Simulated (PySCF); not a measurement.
# What BLYP and PBE0 cost for C2H4NaO

C2H4NaO has 8 atoms, and is taken here with a charge of +1 and with spin multiplicity 1. A run at the PBE0-D3(BJ)/def2-TZVP level (149 basis functions) needed 2.5 s in PySCF, on 1 thread of an Arm Neoverse V2.

Neighbour distances: Na–O 2.15 Å, C–O 1.43 Å, C–C 1.46 Å, C–H 1.09 to 1.10 Å. Single points, computed with PySCF 2.14.0 (with in-house routines). Settings: def2-TZVP (149 functions); density fitting. Each one ran with 1 thread of an Arm Neoverse V2.

| Method | Energy (hartree) | HOMO–LUMO gap (eV) | Wall time |
| --- | --- | --- | --- |
| BLYP-D3(BJ) | −315.93347 | 4.96 | 6.1 s |
| OPBE | −315.86567 | 5.01 | 5.9 s |
| M06-L | −315.95962 | 5.79 | 11 s |
| B97-2 | −315.92208 | 7.32 | 2.5 s |
| BHandHLYP | −315.88000 | 9.51 | 2.6 s |
| PBE0-D3(BJ) | −315.70257 | 7.61 | 2.5 s |

No ratio to BLYP-D3(BJ) is drawn for the higher levels, because of different settings or a very short run.

Times are wall-clock times, each measured once on a host shared with other jobs, which makes it rough. Results belong to these settings; their convergence is not shown here.
